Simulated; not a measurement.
# The cost of calculations on W30Ge

The system is a supercell of composition W30Ge. A run at the r²SCAN level (31 atoms, 2×2×2 k mesh) needed 12 s, on one NVIDIA H100 GPU and 2 threads of an AMD EPYC 7R13 (Zen 3). Every run below took under a minute.

Cell: 31 atoms, edges of 9.006 Å, angles of 60°, 16.66 Å³ per atom. Single points with forces, run with an electronic-structure code. Settings: no spin polarisation. Each one ran with one NVIDIA H100 GPU and 2 threads of an AMD EPYC 7R13 (Zen 3).

| Method | Basis | k mesh | Gap (eV) | Largest force (eV/Å) | Wall time |
| --- | --- | --- | --- | --- | --- |
| PBE | PAW (an earlier set), 420 eV | 4×4×4 | none | 0.154 | 24 s |
| r²SCAN | PAW (an earlier set), 500 eV | 2×2×2 | none | 0.105 | 12 s |

No cost ratio is given, since the runs differ in settings.

Each time is the wall time of a single run on a host shared with other jobs, which makes it rough. Other jobs may have used the GPU too. The program was a development build of December 2026, and later builds may differ in speed. The results hold for the settings shown, and need not be converged.
